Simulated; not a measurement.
# The cost of calculations on InSiNH4

InSiNH4 has 7 atoms, and is taken here as neutral and with spin multiplicity 1. A run at the r²SCAN-D4/def2-SVP level (78 basis functions) finished in 4.2 s, on 1 thread of an AMD EPYC (Zen 3). Every run below took under ten seconds.

Neighbour distances: In–Si 2.79 Å, Si–N 1.76 Å, Si–H 1.49 Å, N–H 1.01 Å. No bond of normal length joins InSiNH3 and H, which come within 2.22 Å. Single points, run with an electronic-structure code. Each run used 1 thread of an AMD EPYC (Zen 3).

| Method | Basis | Energy (hartree) | HOMO–LUMO gap (eV) | Wall time | Notes |
| --- | --- | --- | --- | --- | --- |
| r²SCAN-D4 | def2-SVP (78 functions) | −536.62369 | 3.05 | 4.2 s | no search from other starts; core potential |
| HF | STO-3G (45 functions) | −6024.39374 | – | 1.4 s |  |

No cost ratio is given, since the runs differ in settings.

The r²SCAN-D4/def2-SVP run was launched with `dft run input.yaml --threads 1 --pin off --max-ram 2610MiB --events-out events.jsonl --progress --plain --runs-dir runs`.

Times are wall-clock times, each measured once on a shared host, where other jobs can slow it. The times of the program are those of a development build of December 2026. Unless noted, its times include a search for a lower state from other starts. The results hold for the settings shown, and need not be converged.
